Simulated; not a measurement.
# How long does HSE06 take for In32CO47?

The system is a supercell of composition In32CO47. A run at the HSE06 level (80 atoms, 1×1×1 shifted k mesh) finished in 56 s, on one NVIDIA GB200 GPU and 8 threads of an Arm Neoverse V2. Every run below took under a minute.

Cell: 80 atoms, edges of 10.161 Å, angles of 90°, 13.12 Å³ per atom. Single point with forces, populations and analysis of states, run with an electronic-structure code. Settings: plane waves to 420 eV with PAW; a 1×1×1 shifted k mesh; spin-polarised; symmetry off. HSE06 took 56 s on one NVIDIA GB200 GPU and 8 threads of an Arm Neoverse V2. Result: gap 1.60 eV, largest force 0.380 eV/Å, net moment 2.00 μB.

Starting cell: 80 atoms, edges of 10.161 Å, angles of 90°, 13.12 Å³ per atom. Its atoms' positions may differ from those above. Relaxation of the atoms, run with an electronic-structure code. Further output: populations. Settings: plane waves to 420 eV with PAW; a 1×1×1 shifted k mesh; no spin polarisation; symmetry off. PBEsol took 13 s on one NVIDIA GB200 GPU and 8 threads of an Arm Neoverse V2. Result: gap 0.38 eV.

The HSE06 run was launched with `dft run in.yaml --threads 8 --pin off --max-ram 118750MiB --runs-dir r --events-out ev --progress --plain --backend cuda --devices 0, --max-vram 170GiB`.

Each time is the wall time of a single run on a host shared with other jobs, which makes it rough. Other jobs may have used the GPU too. The program was a development build of December 2026, and later builds may differ in speed. With spin, its times can include a search for a lower state. Gaps lie between the cell's highest filled and lowest empty level on the k mesh. Results belong to these settings; their convergence is not shown here.
